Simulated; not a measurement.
# Timings for AgCu7O4: PBEsol and HSE06

The system is a periodic cell of composition AgCu7O4. A run at the HSE06 level (48 atoms, 1×1×1 shifted k mesh) finished in 51 s, on one NVIDIA H100 GPU and 2 threads of an AMD EPYC 7R13 (Zen 3). Every run below took under a minute.

Cell: 48 atoms, edges of 8.568 Å, angles of 90°, 13.10 Å³ per atom. Single point with forces, populations, fields on a grid and analysis of states, run with an electronic-structure code. Settings: plane waves to 420 eV with PAW; a 1×1×1 shifted k mesh; no spin polarisation; symmetry off. HSE06 took 51 s on one NVIDIA H100 GPU and 2 threads of an AMD EPYC 7R13 (Zen 3). Result: gap 2.49 eV, largest force 0.089 eV/Å.

At one k point in this cell, the results of HSE06 may be off.

Starting cell: 48 atoms, space group P1, edges of 8.561 Å, angles of 90°, 13.07 Å³ per atom. Relaxation of the atoms and part of the cell, run with an electronic-structure code. Further output: populations. Settings: plane waves to 420 eV with PAW; a 1×1×1 shifted k mesh; no spin polarisation; symmetry off. PBEsol took 17 s on one NVIDIA H100 GPU and 2 threads of an AMD EPYC 7R13 (Zen 3). Result: relaxed volume 13.10 Å³/atom, gap 0.99 eV.

The HSE06 run was launched with `dft run in.yaml --threads 2 --pin off --max-ram 30400MiB --runs-dir r --events-out ev --progress --plain --backend cuda --devices 0, --max-vram 18GiB`.

Each time is the wall time of a single run on a host shared with other jobs, which makes it rough. Other jobs may have used the GPU too. The times of the program are those of a development build of December 2026. Gaps are read on the k mesh, which can miss the band edges. The 1×1×1 mesh is coarse, and a denser one would cost more. The results hold for the settings shown, and need not be converged.
